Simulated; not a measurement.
# C2H7NZn at 2 levels of theory: results, times and hardware

C2H7NZn has 11 atoms, and is taken here as neutral and with spin multiplicity 1. A run at the r²SCAN-D4/def2-SVP level (108 basis functions) finished in 2.4 s, on 2 threads of an Arm Neoverse V1. Every run below took under ten seconds.

Neighbour distances include: C–N 1.37 Å, C–C 1.34 Å, Zn–H 1.50 to 1.51 Å, N–H 1.01 Å. No bond of normal length joins C2H5N and ZnH2, which come within 2.56 Å. Single points, computed with an electronic-structure code. Hardware for each run: 2 threads of an Arm Neoverse V1.
- r²SCAN-D4 (def2-SVP, 108 functions; no search from other starts): 2.4 s; energy −1914.06099 hartree, HOMO–LUMO gap 4.94 eV
- HF (STO-3G, 40 functions): 1.8 s; energy −1889.70402 hartree

No ratio is drawn from the two times, since the runs differ in settings.

The r²SCAN-D4/def2-SVP run was launched with `dft run input.yaml --threads 2 --pin off --max-ram 5220MiB --events-out events.jsonl --progress --plain --runs-dir runs`.

Each time is the wall time of a single run on a shared host, where other jobs can slow it. The times of the program are those of a development build of December 2026. Unless noted, its times include a search for a lower state from other starts. Results belong to these settings; their convergence is not shown here.
